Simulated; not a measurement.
# The cost of calculations on V3Bi

The system is a crystal of composition V3Bi. A relaxation of cell and atoms at the r²SCAN level (8 atoms, 8×8×8 k mesh) needed 2.2 min, on 1 thread of a virtual AMD Turin (Zen 5). Every run below took under five minutes.

Starting cell: 8 atoms, space group Pm-3n, edges of 5.027 Å, angles of 90°, 15.88 Å³ per atom. Relaxations of cell and atoms, run with an electronic-structure code. Settings: an 8×8×8 k mesh; no spin polarisation.

| Method | Basis | Relaxed volume (Å³/atom) | Gap (eV) | Wall time | Hardware | Notes |
| --- | --- | --- | --- | --- | --- | --- |
| PBE | PAW, 420 eV | 15.85 | none | 1.9 min | 1 thread, Arm Neoverse V1 | also fields on a grid |
| r²SCAN | PAW, 500 eV | 15.56 | none | 2.2 min | 1 thread, virtual AMD Turin (Zen 5) |  |

No cost ratio is given, since the runs differ in hardware and settings.

The r²SCAN run was launched with `dft run input.yaml --threads 1 --pin off --max-ram 3072MiB --backend cpu --events-out ev --progress --plain --runs-dir out`.

Each time is the wall time of a single run on a shared host, where other jobs can slow it. The program was a development build of December 2026, and later builds may differ in speed. Results belong to these settings; their convergence is not shown here.
